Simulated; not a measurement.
# ZrN2 at 13 levels of theory: results, times and hardware

ZrN2 has 3 atoms, and is taken here as neutral and with spin multiplicity 1. A run at the CCSDT(Q)/def2-SVP level (59 basis functions) took 49 s, on 1 thread of an Arm Neoverse V2.

Neighbour distances: Zr–N 2.09 Å, N–N 1.19 Å. Single points, computed with an electronic-structure code. Settings: def2-SVP (59 functions); core potential. Hardware for each run: 1 thread of an Arm Neoverse V2.

| Method | Energy (hartree) | Correlation energy (hartree) | Dipole (D) | Wall time | Notes |
| --- | --- | --- | --- | --- | --- |
| BLYP | −156.32057 | – | – | 27 s | unrestricted |
| PBE | −156.25806 | – | – | 24 s | unrestricted |
| r²SCAN | −156.32175 | – | 4.06 | 54 s | unrestricted; also forces |
| HF | −155.23617 | – | – | 9.0 s | unrestricted |
| B3LYP | −156.37004 | – | – | 30 s | unrestricted |
| PBE0 | −156.21783 | – | 4.09 | 34 s | unrestricted; also forces |
| ωB97M-V | −156.23547 | – | 3.64 | 53 s | unrestricted; also forces |
| B2PLYP | −156.09248 | – | – | 27 s | 6 frozen orbitals; unrestricted |
| MP2 | −155.60224 | −0.36607 | – | 12 s | 6 frozen orbitals; unrestricted; also forces |
| RPA@PBE | −155.81024 | −0.61503 | – | 26 s | 6 frozen orbitals; unrestricted |
| MRCISD+Q(8,8) | −155.64553 | – | – | 17 s | frozen core |
| CCSD(T) | −155.65186 | −0.43804 | – | 7.5 s | 6 frozen orbitals; also forces |
| CCSDT(Q) | −155.65586 | −0.44204 | – | 49 s | 6 frozen orbitals |

On like hardware and at like settings, CCSDT(Q) took about 2.9 times as long as MRCISD+Q(8,8). No ratio to MRCISD+Q(8,8) is drawn for CCSD(T), since the runs differ in settings. ⟨S²⟩ of the unrestricted determinant reaches 1.38, against 0.00 for a pure spin state. CCSDT(Q) lies 4.00 millihartree below CCSD(T).

The CCSDT(Q) run was launched with `dft run in.yaml --threads 1 --pin off --events-out ev --progress --plain --max-ram 2393MiB`.

Times are wall-clock times, each measured once on a shared host, where other jobs can slow it. The times of the program are those of a development build of December 2026. Unless noted, its times include a search for a lower state from other starts. Results belong to these settings; their convergence is not shown here.
